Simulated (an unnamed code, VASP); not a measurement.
# The cost of calculations on AuGeAs

The system is a crystal of composition AuGeAs. A relaxation of cell and atoms at the r²SCAN+rVV10 level (6 atoms, 6×6×4 k mesh) finished in 5.6 min in the unnamed code, on 2 threads of an Arm Neoverse V1.

Starting cell: 6 atoms, space group Pmmn, edges of 3.530, 4.024 and 8.540 Å, angles of 90°, 20.22 Å³ per atom. Relaxation of cell and atoms, run with the unnamed code. Settings: plane waves to 500 eV with PAW; a 6×6×4 k mesh; no spin polarisation. r²SCAN+rVV10 took 5.6 min on 2 threads of an Arm Neoverse V1. Result: relaxed volume 20.44 Å³/atom, no gap.

The cell is the same as at the start above. Single point with forces, stress and fields on a grid, run with VASP 6.6.1. Settings: plane waves to 500 eV with PAW (As, Au, Ge_d); a 6×6×2 k mesh; no spin polarisation; PBEsol. Result: no gap, pressure 0.0 GPa, largest force 0.020 eV/Å.

The r²SCAN+rVV10 run was launched with `dft run input.yaml --threads 2 --pin off --max-ram 2211MiB --backend cpu --events-out ev --progress --plain --runs-dir out`.

Each time is the wall time of a single run on a shared host, where other jobs can slow it. The unnamed code was a development build of December 2026, and later builds may differ in speed. The results hold for the settings shown, and need not be converged.
